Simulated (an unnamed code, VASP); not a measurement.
# LaN at 5 levels of theory: results, times and hardware

The system is a slab of composition LaN. A run at the HSE06 level (2 atoms, 6×6×1 k mesh) needed 20 s in the unnamed code, on one NVIDIA H100 GPU and 2 threads of an AMD EPYC 7R13 (Zen 3).

Cell: 2 atoms, edges of 4.039, 4.039 and 24.600 Å, angles of 90°, 90° and 120°. Single points with forces, stress and bands on a path, computed with the unnamed code. Settings: no spin polarisation.

| Method | Basis | k mesh | Gap (eV) | Wall time | Hardware | Notes |
| --- | --- | --- | --- | --- | --- | --- |
| PBE | PAW, 420 eV | 12×12×1 | none | 6.1 s | 2 threads, AMD EPYC 7R13 (Zen 3) |  |
| r²SCAN | PAW, 500 eV | 12×12×1 | none | 13 s | 2 threads, AMD EPYC 7R13 (Zen 3) |  |
| HSE06 | PAW, 420 eV | 6×6×1 | 0.47 | 20 s | 1 × NVIDIA H100 + 2 threads, AMD EPYC 7R13 (Zen 3) | also fields on a grid |
| PBE0 | PAW, 420 eV | 6×6×1 | 1.17 | 21 s | 1 × NVIDIA H100 + 2 threads, AMD EPYC 7R13 (Zen 3) |  |

No ratio to PBE is drawn for r²SCAN, HSE06 or PBE0, since the runs differ in hardware or settings.

Another structure of this composition, at the start: 2 atoms, edges of 4.037, 4.037 and 24.600 Å, angles of 90°, 90° and 120°. Relaxations of the atoms and part of the cell, run with the unnamed code. Further output: fields on a grid. Settings: a 6×6×1 k mesh; no spin polarisation. Hardware for each run: one NVIDIA H100 GPU and 2 threads of an AMD EPYC 7R13 (Zen 3).

| Method | Basis | Gap (eV) | Wall time |
| --- | --- | --- | --- |
| LDA | PAW, 420 eV | none | 11 s |
| r²SCAN | PAW, 500 eV | 0.02 | 6.0 s |

No ratio is drawn from the two times, since the runs differ in settings.

Cell: 2 atoms, edges of 4.039, 4.039 and 24.600 Å, angles of 90°, 90° and 120°. Single points with forces and stress, run with VASP 6.6.1. Settings: no spin polarisation.

| Method | Basis | k mesh | Gap (eV) | Hardware | Notes |
| --- | --- | --- | --- | --- | --- |
| PBE | PAW (La, N), 520 eV | 12×12×1 | none | 1 MPI rank, Intel Xeon |  |
| r²SCAN | PAW (La, N), 580 eV | 12×12×1 | none | 1 MPI rank, Intel Xeon |  |
| PBE0 | PAW (La, N), 520 eV | 6×6×1 | 1.21 | 1 MPI rank, AMD EPYC (Zen 3) | also fields on a grid |

r²SCAN and PBE0 include a first step with PBE.

The starting cell is the same as just above. Relaxation of the atoms and part of the cell, run with the unnamed code. Further output: fields on a grid. Settings: plane waves to 420 eV with PAW; a 6×6×1 k mesh; no spin polarisation. HSE06 took 65 s on one NVIDIA H100 GPU and 2 threads of an AMD EPYC 7R13 (Zen 3). Result: gap 0.45 eV.

Each step of the PBE0 (VASP) run was launched with `mpirun -np 1 vasp_std > vasp.out`.

Times are wall-clock times, each measured once on a host shared with other jobs, which makes it rough. Other jobs may have used the GPU too. The times of the unnamed code are those of a development build of December 2026. Gaps lie between the cell's highest filled and lowest empty level on the k mesh. Results belong to these settings; their convergence is not shown here.
